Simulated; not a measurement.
# GeNH3S: results and run times by method

GeNH3S (SMILES [NH2][Ge][SH]) has 6 atoms, and is taken here as neutral and with spin multiplicity 3, which need not be its ground state. A run at the PBE0/def2-TZVPD level (164 basis functions) took 4.5 s, on 2 threads of an Intel Xeon Gold 6455B (Sapphire Rapids). Every run below took under ten seconds.

Neighbour distances: Ge–S 2.26 Å, Ge–N 1.82 Å, S–H 1.35 Å, N–H 1.01 to 1.02 Å. Single point, computed with an electronic-structure code. Settings: def2-TZVPD (164 functions); unrestricted. PBE0 took 4.5 s on 2 threads of an Intel Xeon Gold 6455B (Sapphire Rapids). Result: energy −2531.25696 hartree.

Another geometry was used too. Neighbour distances: Ge–S 2.26 Å, Ge–N 1.80 Å, S–H 1.33 Å, N–H 1.01 Å. Single point, run with an electronic-structure code. Settings: def2-SVP (79 functions); unrestricted; no search from other starts. r²SCAN-D4 took 1.1 s on 2 threads of an Intel Xeon Gold 6455B (Sapphire Rapids). Result: energy −2531.18680 hartree.

The PBE0/def2-TZVPD run was launched with `dft run input.yaml --threads 2 --pin off --max-ram 5220MiB --events-out events.jsonl --progress --plain --runs-dir runs`.

Times are wall-clock times, each measured once on a shared host, where other jobs can slow it. The program was a development build of December 2026, and later builds may differ in speed. Unless noted, its times include a search for a lower state from other starts. The results hold for the settings shown, and need not be converged.
